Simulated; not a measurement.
# How long does CCSD(T) take for CHLiSi?

CHLiSi (SMILES [Li-]1[CH]=[Si+]1) has 4 atoms, and is taken here as neutral and with spin multiplicity 3, which need not be its ground state. A run at the CCSD(T)/def2-TZVPP level (106 basis functions) finished in 20 s, on 1 thread of an Arm Neoverse V2. Every run below took under a minute.

Neighbour distances: Si–C 1.80 Å, Li–Si 2.50 Å, Li–C 1.97 Å, C–H 1.09 Å. Single points, computed with an electronic-structure code. Settings: unrestricted. Each one ran with 1 thread of an Arm Neoverse V2.

| Method | Basis | Energy (hartree) | Correlation energy (hartree) | Dipole (D) | Wall time | Notes |
| --- | --- | --- | --- | --- | --- | --- |
| PBE0 | def2-TZVPD (106 functions) | −335.40633 | – | 4.56 | 8.4 s | also forces |
| CCSD(T) | def2-TZVPP (106 functions) | −335.04281 | −0.31215 | – | 20 s | 6 frozen orbitals |

No ratio is drawn from the two times, since the runs differ in settings. The T1 diagnostic reaches 0.068, so coupled cluster is less dependable here than usual.

Another geometry was used too. Neighbour distances: Si–C 1.83 Å, Li–Si 2.46 Å, Li–C 2.09 Å, C–H 1.10 Å. Single point, run with an electronic-structure code. Settings: def2-SVP (46 functions); unrestricted; no search from other starts. r²SCAN-D4 took 3.3 s on 1 thread of an Arm Neoverse V2. Result: energy −335.39048 hartree.

The CCSD(T)/def2-TZVPP run was launched with `dft run input.yaml --threads 1 --pin off --max-ram 2610MiB --events-out events.jsonl --progress --plain --runs-dir runs`.

Each time is the wall time of a single run on a host shared with other jobs, which makes it rough. The program was a development build of December 2026, and later builds may differ in speed. Unless noted, its times include a search for a lower state from other starts. The results hold for the settings shown, and need not be converged.
